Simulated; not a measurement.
How long does HSE06 take for ZnSi10N16?

The system is a supercell of composition ZnSi10N16 with a charge of −4 per cell. A run at the HSE06 level (27 atoms, 1×1×1 shifted k mesh) took 13 s, on 8 threads of an Intel Xeon Platinum 8259CL (Cascade Lake).

Cell: 27 atoms, edges of 7.663, 7.663 and 5.852 Å, angles of 90°, 90° and 120°, 11.02 Å³ per atom. Single points with forces, run with an electronic-structure code. Settings: a 1×1×1 shifted k mesh; no spin polarisation. Hardware for each run: 8 threads of an Intel Xeon Platinum 8259CL (Cascade Lake).

Method  Basis                         Gap (eV)  Largest force (eV/Å)  Wall time
LDA     PAW (an earlier set), 420 eV  0.20      0.445                 1.7 s
PBEsol  PAW (an earlier set), 420 eV  0.21      0.135                 1.8 s
r²SCAN  PAW (an earlier set), 500 eV  0.26      0.386                 3.4 s
HSE06   PAW (an earlier set), 420 eV  0.87      0.624                 13 s

With matching settings and hardware, HSE06 took about 8.0 times as long as LDA. No ratio to LDA is drawn for r²SCAN, since the runs differ in settings. From LDA to HSE06 the gap goes from 0.20 to 0.87 eV. At one k point in this cell, the results of HSE06 may be off.

The HSE06 run was launched with:
    dft run input.yaml --threads 8 --pin off --max-ram 19783MiB --backend cpu --events-out ev --progress --plain --runs-dir out

Each time is the wall time of a single run on a shared host, where other jobs can slow it. The times of the program are those of a development build of December 2026. Gaps lie between the cell's highest filled and lowest empty level on the k mesh. The 1×1×1 mesh is coarse, and a denser one would cost more. Results belong to these settings; their convergence is not shown here.
